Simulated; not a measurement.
# Cu2Ga3 at 2 levels of theory: results, times and hardware

The system is a crystal of composition Cu2Ga3. A run at the r²SCAN level (5 atoms, 10×10×4 k mesh) finished in 25 s, on 1 thread of an Intel Xeon Platinum 8375C (Ice Lake). Every run below took under a minute.

Starting cell: 5 atoms, space group P4/mmm, edges of 2.532, 2.532 and 12.662 Å, angles of 90°, 16.24 Å³ per atom. Relaxation of cell and atoms, run with an electronic-structure code. Settings: plane waves to 420 eV with PAW; a 6×6×2 k mesh; no spin polarisation. PBE took 32 s on 1 thread of an Intel Xeon Platinum 8375C (Ice Lake). Result: relaxed volume 17.83 Å³/atom, no gap.

Another cell: 5 atoms, space group P4/mmm, edges of 2.837, 2.837 and 9.452 Å, angles of 90°, 15.22 Å³ per atom. Single point with forces and stress, computed with an electronic-structure code. Settings: plane waves to 500 eV with PAW; a 10×10×4 k mesh; no spin polarisation. r²SCAN took 25 s on 1 thread of an Intel Xeon Platinum 8375C (Ice Lake). Result: no gap, pressure −4.8 GPa, largest force 0.091 eV/Å.

The r²SCAN run was launched with `dft run input.yaml --threads 1 --pin off --max-ram 2560MiB --backend cpu --events-out ev --progress --plain --runs-dir out`.

Each time is the wall time of a single run on a host shared with other jobs, which makes it rough. The program was a development build of December 2026, and later builds may differ in speed. The results hold for the settings shown, and need not be converged.
